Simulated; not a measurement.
# What PBE and PBE0 cost for Al3Si

Al3Si has 4 atoms, and is taken here as neutral and with spin multiplicity 2. A run at the PBE0-D4/def2-TZVP level (148 basis functions) finished in 1.8 s, on 4 threads of an Intel Xeon 6975P-C (Granite Rapids), building on an earlier run. Every run below took under a minute.

Neighbour distances: Al–Si 2.36 Å, Al–Al 2.57 Å. Single points, run with an electronic-structure code. Settings: def2-TZVP (148 functions); unrestricted; no search from other starts; started from an earlier run. Each one ran with 4 threads of an Intel Xeon 6975P-C (Granite Rapids).

| Method | Energy (hartree) | Dipole (D) | Wall time | Notes |
| --- | --- | --- | --- | --- |
| PBE-D4 | −1016.20793 | 1.47 | 1.1 s | also forces |
| B97M-V | −1016.48442 | – | 3.2 s |  |
| r²SCAN-D4 | −1016.62820 | – | 3.1 s |  |
| PBE0-D4 | −1016.27976 | – | 1.8 s |  |
| ωB97M-V | −1016.65059 | – | 11 s |  |

No ratio to PBE-D4 is drawn for the higher levels, since the runs differ in settings.

The PBE0-D4 run was launched with `dft run in.yaml --threads 4 --pin off --events-out ev --progress --plain --max-ram 3916MiB`.

Each time is the wall time of a single run on a shared host, where other jobs can slow it. The program was a development build of December 2026, and later builds may differ in speed. Results belong to these settings; their convergence is not shown here.
